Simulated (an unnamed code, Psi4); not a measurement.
# The cost of calculations on GeH2Br

GeH2Br has 4 atoms, and is taken here as neutral and with spin multiplicity 2. A run at the CCSDT(Q)/cc-pVTZ level (114 basis functions) finished in 39 s in the unnamed code, on one NVIDIA H100 GPU and 2 threads of an AMD EPYC 7R13 (Zen 3).

Neighbour distances: Ge–Br 2.79 Å, Ge–H 1.57 to 1.65 Å. Single points, run with the unnamed code.

| Method | Basis | Energy (hartree) | Correlation energy (hartree) | Wall time | Hardware | Notes |
| --- | --- | --- | --- | --- | --- | --- |
| PBE | cc-pVTZ (114 functions) | −4651.63235 | – | 16 s | 1 × NVIDIA H100 + 2 threads, AMD EPYC 7R13 (Zen 3) | unrestricted |
| B97M-V | cc-pVTZ (114 functions) | −4651.47760 | – | 12 s | 1 × NVIDIA H100 + 2 threads, AMD EPYC 7R13 (Zen 3) | unrestricted |
| r²SCAN | cc-pVTZ (114 functions) | −4652.30357 | – | 11 s | 1 × NVIDIA H100 + 2 threads, AMD EPYC 7R13 (Zen 3) | unrestricted |
| HF | cc-pVTZ (114 functions) | −4648.92900 | – | 29 s | 1 thread, AMD EPYC 7R13 (Zen 3) | unrestricted |
| B3LYP | cc-pVTZ (114 functions) | −4652.41580 | – | 9.5 s | 1 × NVIDIA H100 + 2 threads, AMD EPYC 7R13 (Zen 3) | unrestricted |
| PBE0 | cc-pVTZ (114 functions) | −4651.76917 | – | 7.0 s | 1 × NVIDIA H100 + 2 threads, AMD EPYC 7R13 (Zen 3) | unrestricted |
| ωB97M-V | cc-pVTZ (114 functions) | −4652.06293 | – | 8.0 s | 1 × NVIDIA H100 + 2 threads, AMD EPYC 7R13 (Zen 3) | unrestricted |
| B2PLYP | cc-pVTZ (114 functions) | −4651.49512 | – | 9.0 s | 1 × NVIDIA H100 + 2 threads, AMD EPYC 7R13 (Zen 3) | 28 frozen orbitals; unrestricted |
| MP2 | def2-mTZVP (78 functions) | −4649.01529 | −0.18611 | 23 s | 1 thread, Arm Neoverse V2 | 28 frozen orbitals; unrestricted |
| RPA@PBE | cc-pVTZ (114 functions) | −4649.38006 | −0.51328 | 25 s | 1 × NVIDIA H100 + 2 threads, AMD EPYC 7R13 (Zen 3) | 28 frozen orbitals; unrestricted |
| CCSD(T) | cc-pVTZ (114 functions) | −4649.23340 | −0.30440 | 29 s | 1 × NVIDIA H100 + 2 threads, AMD EPYC 7R13 (Zen 3) | 28 frozen orbitals; unrestricted |
| CCSDT | cc-pVDZ (64 functions) | −4649.00976 | −0.24295 | 87 s | 1 thread, Arm Neoverse V2 | 28 frozen orbitals; restricted open-shell |
| CCSDT(Q) | cc-pVTZ (114 functions) | −4649.23611 | −0.30711 | 39 s | 1 × NVIDIA H100 + 2 threads, AMD EPYC 7R13 (Zen 3) | 28 frozen orbitals; unrestricted |

No ratio to PBE/cc-pVTZ is drawn for the higher levels, because of different hardware or settings or searches for a lower state. ⟨S²⟩ of the unrestricted determinant reaches 1.32, against 0.75 for a pure spin state. CCSDT(Q)/cc-pVTZ lies 2.71 millihartree below CCSD(T)/cc-pVTZ. The T1 diagnostic reaches 0.096, so coupled cluster is less dependable here than usual.

Another geometry was used too. Neighbour distances: Ge–Br 2.31 Å, Ge–H 1.55 Å. Single points, run with Psi4 1.11. Settings: aug-cc-pVDZ (90 functions); unrestricted.

| Method | Energy (hartree) | Correlation energy (hartree) | Dipole (D) | Hardware | Notes |
| --- | --- | --- | --- | --- | --- |
| ωB97M-V | −4652.03177 | – | 1.82 | 1 thread, Intel Xeon 6975P-C (Granite Rapids) |  |
| B2PLYP | −4651.45973 | – | – | 1 thread, Intel Xeon 6975P-C (Granite Rapids) | 18 frozen orbitals; density fitting for correlation |
| CCSD | −4649.17013 | −0.27199 | – | 1 thread, AMD EPYC 7571 | 18 frozen orbitals |

No ratio to ωB97M-V is drawn for B2PLYP or CCSD, since the runs differ in hardware or settings.

The CCSDT(Q)/cc-pVTZ run was launched with `dft run in.yaml --threads 2 --pin off --events-out ev --progress --plain --max-ram 24576MiB --backend cuda --devices 0, --max-vram 18GiB`.

Times are wall-clock times, each measured once on a host shared with other jobs, which makes it rough. Other jobs may have used the GPU too. The times of the unnamed code are those of a development build of December 2026. Unless noted, its times include a search for a lower state from other starts. Results belong to these settings; their convergence is not shown here.
